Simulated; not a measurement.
# What PBE and HSE06 cost for Li3VO4

The system is a crystal of composition Li3VO4. A run at the HSE06 level (16 atoms, 2×4×4 k mesh) took 76 s, on one NVIDIA H100 GPU and 2 threads of an AMD EPYC 7R13 (Zen 3). Every run below took under five minutes.

Cell: 16 atoms, space group Pmn2_1, edges of 6.283, 5.411 and 4.926 Å, angles of 90°, 10.47 Å³ per atom. Single points with forces, stress and bands on a path, run with an electronic-structure code. Settings: no spin polarisation. Each one ran with one NVIDIA H100 GPU and 2 threads of an AMD EPYC 7R13 (Zen 3).

| Method | Basis | k mesh | Gap (eV) | Pressure (GPa) | Largest force (eV/Å) | Wall time | Notes |
| --- | --- | --- | --- | --- | --- | --- | --- |
| PBE | PAW, 420 eV | 4×6×6 | 4.08 | 3.7 | 0.346 | 6.0 s | also fields on a grid |
| r²SCAN | PAW, 500 eV | 4×6×6 | 4.45 | 0.0 | 0.004 | 6.9 s |  |
| HSE06 | PAW, 420 eV | 2×4×4 | 5.74 | −1.6 | 0.545 | 76 s |  |
| PBE0 | PAW, 420 eV | 2×4×4 | 6.53 | −1.7 | 0.549 | 2.7 min |  |

No ratio to PBE is drawn for r²SCAN, HSE06 or PBE0, since the runs differ in settings.

Starting cell: 16 atoms, space group Pmn2_1, edges of 6.347, 5.472 and 5.004 Å, angles of 90°, 10.86 Å³ per atom. Relaxations of cell and atoms, computed with an electronic-structure code. Settings: a 4×4×6 k mesh; no spin polarisation. Each one ran with 8 threads of an AMD EPYC 7R43 (Zen 3).

| Method | Basis | Relaxed volume (Å³/atom) | Gap (eV) | Wall time |
| --- | --- | --- | --- | --- |
| PBE-D3(BJ) | PAW, 420 eV | 10.38 | 4.01 | 56 s |
| r²SCAN | PAW, 500 eV | 10.47 | 4.45 | 65 s |

No cost ratio is given, since the runs differ in settings.

The r²SCAN (relaxation) run was launched with `dft run input.yaml --threads 8 --pin off --max-ram 22528MiB --backend cpu --events-out ev --progress --plain --runs-dir out`.

Times are wall-clock times, each measured once on a host shared with other jobs, which makes it rough. Other jobs may have used the GPU too. The times of the program are those of a development build of December 2026. Gaps are read on the k mesh, which can miss the band edges. The results hold for the settings shown, and need not be converged.
